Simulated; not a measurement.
# The cost of calculations on BGeSiH5

BGeSiH5 (SMILES [BH]1[SiH2][GeH2]1) has 8 atoms, and is taken here as neutral and with spin multiplicity 1. A run at the CCSD(T)/def2-TZVPP level (191 basis functions) finished in 56 s, on 2 threads of an Arm Neoverse V1. Every run below took under a minute.

Neighbour distances include: Ge–Si 2.76 Å, B–Ge 1.94 Å, B–Si 1.87 Å, Ge–H 1.54 Å. Single points, computed with an electronic-structure code. Each run used 2 threads of an Arm Neoverse V1.

| Method | Basis | Energy (hartree) | Correlation energy (hartree) | HOMO–LUMO gap (eV) | Dipole (D) | Wall time | Notes |
| --- | --- | --- | --- | --- | --- | --- | --- |
| LDA | def2-TZVPP (191 functions) | −2389.65232 | – | 2.99 | – | 1.4 s |  |
| revPBE-D4 | def2-TZVPP (191 functions) | −2394.08571 | – | 3.07 | – | 2.4 s |  |
| B97M-V | def2-TZVPP (191 functions) | −2393.84621 | – | 3.32 | – | 11 s |  |
| r²SCAN-D4 | def2-TZVPP (191 functions) | −2394.23843 | – | 3.34 | 0.86 | 5.5 s | also forces |
| HSE06-D4 | def2-TZVPP (191 functions) | −2393.86459 | – | 3.82 | – | 3.5 s |  |
| PBE0-D4 | def2-TZVPP (191 functions) | −2393.87319 | – | 4.56 | – | 3.3 s |  |
| r²SCAN0-D4 | def2-TZVPP (191 functions) | −2394.21258 | – | 4.74 | – | 6.0 s |  |
| PBE-QIDH | def2-TZVPP (191 functions) | −2393.44540 | – | – | – | 6.5 s | 15 frozen orbitals |
| MP2 | def2-QZVPP (366 functions) | −2392.64279 | −0.77028 | – | – | 20 s | 15 frozen orbitals |
| RPA@PBE | def2-TZVPP (191 functions) | −2392.62672 | −0.85848 | – | – | 5.5 s | 15 frozen orbitals |
| CCSD(T) | def2-TZVPP (191 functions) | −2392.37074 | −0.54989 | – | – | 56 s | 15 frozen orbitals |

On like hardware and at like settings, PBE-QIDH/def2-TZVPP took about 4.5 times as long as LDA/def2-TZVPP, RPA@PBE/def2-TZVPP about 3.8 times and CCSD(T)/def2-TZVPP about 39 times. No ratio to LDA/def2-TZVPP is drawn for r²SCAN-D4/def2-TZVPP or MP2/def2-QZVPP, since the runs differ in settings.

The CCSD(T)/def2-TZVPP run was launched with `dft run in.yaml --threads 2 --pin off --events-out ev --progress --plain --max-ram 4352MiB`.

Times are wall-clock times, each measured once on a host shared with other jobs, which makes it rough. The program was a development build of December 2026, and later builds may differ in speed. Unless noted, its times include a search for a lower state from other starts. The results hold for the settings shown, and need not be converged.
